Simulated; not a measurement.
# C5H4F2: results and run times by method

C5H4F2 (SMILES FC1=CC=CC1F) has 11 atoms, and is taken here as neutral and with spin multiplicity 1. A run at the CCSD(T)/def2-SVP level (118 basis functions) took 27 s, on 2 threads of an Arm Neoverse V1. Every run below took under a minute.

Neighbour distances: C–F 1.33 to 1.38 Å, C–C 1.35 to 1.52 Å, C–H 1.10 to 1.12 Å. Single points, run with an electronic-structure code. Hardware for each run: 2 threads of an Arm Neoverse V1.
- MP2 (def2-TZVPP, 273 functions; 7 frozen orbitals): 15 s; energy −391.91528 hartree, correlation energy −1.27824 hartree
- CCSD(T) (def2-SVP, 118 functions; 7 frozen orbitals): 27 s; energy −391.26211 hartree, correlation energy −1.08858 hartree

No ratio is drawn from the two times, since the runs differ in settings.

Another geometry was used too. Neighbour distances: C–F 1.33 to 1.37 Å, C–C 1.33 to 1.51 Å, C–H 1.07 to 1.10 Å. Single point, run with an electronic-structure code. Settings: def2-SVP (118 functions); no search from other starts. r²SCAN-D4 took 2.7 s on 2 threads of an Arm Neoverse V1. Result: energy −392.06339 hartree, HOMO–LUMO gap 3.49 eV.

The CCSD(T)/def2-SVP run was launched with `dft run input.yaml --threads 2 --pin off --max-ram 5220MiB --events-out events.jsonl --progress --plain --runs-dir runs`.

Times are wall-clock times, each measured once on a shared host, where other jobs can slow it. The program was a development build of December 2026, and later builds may differ in speed. Unless noted, its times include a search for a lower state from other starts. Results belong to these settings; their convergence is not shown here.
